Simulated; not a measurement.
# Timings for Ge5PH12: PBE and PBE0

Ge5PH12 has 18 atoms, and is taken here as neutral and with spin multiplicity 2. A run at the PBE0-D4/def2-SVP level (238 basis functions) finished in 39 s, on 4 threads of an Arm Neoverse V2. Every run below took under a minute.

Neighbour distances: Ge–Ge 2.43 to 2.44 Å, Ge–P 2.37 Å, Ge–H 1.53 to 1.54 Å, P–H 1.42 Å. Single points, computed with an electronic-structure code. Settings: def2-SVP (238 functions); unrestricted; no search from other starts. Each one ran with 4 threads of an Arm Neoverse V2.
- PBE-D4 (started from an earlier run): 14 s; energy −10730.38421 hartree
- PBE0-D4: 39 s; energy −10730.70053 hartree

No cost ratio is given, since the runs differ in settings.

The PBE0-D4 run was launched with `dft run in.yaml --threads 4 --pin off --events-out ev --progress --plain --max-ram 4787MiB`.

Times are wall-clock times, each measured once on a shared host, where other jobs can slow it. The times of the program are those of a development build of December 2026. The results hold for the settings shown, and need not be converged.
